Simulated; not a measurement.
# The cost of calculations on CHBrIN

CHBrIN has 5 atoms, and is taken here with a charge of −1 and with spin multiplicity 2. A run at the PBE0/def2-TZVPD level (199 basis functions) finished in 15 s, on 2 threads of an Intel Xeon Platinum 8488C (Sapphire Rapids). Every run below took under a minute.

Neighbour distances: C–I 2.12 Å, C–Br 1.89 Å, C–N 1.24 Å, N–H 1.02 Å. Single point, run with an electronic-structure code. Settings: def2-TZVPD (199 functions); unrestricted; core potential. PBE0 took 15 s on 2 threads of an Intel Xeon Platinum 8488C (Sapphire Rapids). Result: energy −2964.96027 hartree.

Another geometry was used too. Neighbour distances: C–I 2.28 Å, C–Br 1.83 Å, C–N 1.50 Å, N–H 0.67 Å. The geometry need not be a minimum. Single point, computed with an electronic-structure code. Settings: def2-TZVPP (174 functions); unrestricted; core potential. SVWN5 took 2.1 s on 2 threads of an Intel Xeon Platinum 8488C (Sapphire Rapids). Result: energy −2960.35951 hartree.

The PBE0/def2-TZVPD run was launched with `dft run in.yaml --threads 2 --pin off --events-out ev --progress --plain --max-ram 4352MiB`.

Each time is the wall time of a single run on a host shared with other jobs, which makes it rough. The times of the program are those of a development build of December 2026. Unless noted, its times include a search for a lower state from other starts. Results belong to these settings; their convergence is not shown here.
